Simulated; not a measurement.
# The cost of calculations on C4H4BClF2

C4H4BClF2 (SMILES FB(F)CC1=CC1Cl) has 12 atoms, and is taken here as neutral and with spin multiplicity 1. A run at the r²SCAN-D4/def2-SVP level (136 basis functions) finished in 1.6 s, on 4 threads of an Arm Neoverse V2. Every run below took under ten seconds.

Neighbour distances include: C–Cl 1.79 Å, B–F 1.31 Å, C–C 1.31 to 1.48 Å, B–C 1.59 Å. Single points, computed with an electronic-structure code. Each run used 4 threads of an Arm Neoverse V2.

| Method | Basis | Energy (hartree) | Wall time | Notes |
| --- | --- | --- | --- | --- |
| r²SCAN-D4 | def2-SVP (136 functions) | −838.96848 | 1.6 s | no search from other starts |
| HF | STO-3G (48 functions) | −827.00864 | 0.16 s |  |

No cost ratio is given, since the runs differ in settings.

The r²SCAN-D4/def2-SVP run was launched with `dft run input.yaml --threads 4 --pin off --max-ram 7830MiB --events-out events.jsonl --progress --plain --runs-dir runs`.

Each time is the wall time of a single run on a host shared with other jobs, which makes it rough. The times of the program are those of a development build of December 2026. Unless noted, its times include a search for a lower state from other starts. Results belong to these settings; their convergence is not shown here.
